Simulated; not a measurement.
# Timings for ZrN3: PBE, CCSDT(Q) and more

ZrN3 has 4 atoms, and is taken here with a charge of +1 and with spin multiplicity 3, which need not be its ground state. A run at the CCSDT(Q)/def2-SVP level (73 basis functions) finished in 91 s, on one NVIDIA H100 GPU and 2 threads of an AMD EPYC 7R13 (Zen 3). Every run below took under five minutes.

Neighbour distances: Zr–N 1.77 to 2.32 Å, N–N 1.14 Å. Single points, run with an electronic-structure code. Settings: def2-SVP (73 functions); core potential.

| Method | Energy (hartree) | Correlation energy (hartree) | Wall time | Hardware | Notes |
| --- | --- | --- | --- | --- | --- |
| PBE | −210.64869 | – | 18 s | 1 thread, AMD EPYC 7R13 (Zen 3) | unrestricted |
| r²SCAN | −210.74366 | – | 28 s | 1 thread, AMD EPYC 7R13 (Zen 3) | unrestricted; also forces |
| HF | −209.40977 | – | 8.5 s | 1 thread, AMD EPYC 7R13 (Zen 3) | unrestricted |
| B3LYP | −210.81507 | – | 7.0 s | 1 thread, AMD EPYC 7R13 (Zen 3) | unrestricted |
| PBE0 | −210.60460 | – | 7.5 s | 1 thread, AMD EPYC 7R13 (Zen 3) | unrestricted; also forces |
| r²SCANh | −210.71270 | – | 12 s | 1 thread, AMD EPYC 7R13 (Zen 3) | unrestricted |
| B2PLYP | −210.50457 | – | 12 s | 1 thread, AMD EPYC 7R13 (Zen 3) | 7 frozen orbitals; unrestricted |
| RPA@PBE | −210.18646 | −0.82405 | 20 s | 1 thread, AMD EPYC 7R13 (Zen 3) | 7 frozen orbitals; unrestricted |
| MRCISD+Q(10,10) | −209.97011 | – | 2.3 min | 1 × NVIDIA H100 + 2 threads, AMD EPYC 7R13 (Zen 3) | frozen core; restricted open-shell |
| CCSDT(Q) | −209.98578 | −0.57601 | 91 s | 1 × NVIDIA H100 + 2 threads, AMD EPYC 7R13 (Zen 3) | 7 frozen orbitals; unrestricted |

No ratio to PBE is drawn for the higher levels, because of different hardware or settings or searches for a lower state. ⟨S²⟩ of the unrestricted determinant reaches 2.26, against 2.00 for a pure spin state. The T1 diagnostic reaches 0.050, so coupled cluster is less dependable here than usual.

The CCSDT(Q) run was launched with `dft run in.yaml --threads 2 --pin off --events-out ev --progress --plain --max-ram 23808MiB --backend cuda --devices 0, --max-vram 18GiB`.

Each time is the wall time of a single run on a host shared with other jobs, which makes it rough. Other jobs may have used the GPU too. The program was a development build of December 2026, and later builds may differ in speed. Unless noted, its times include a search for a lower state from other starts. The results hold for the settings shown, and need not be converged.
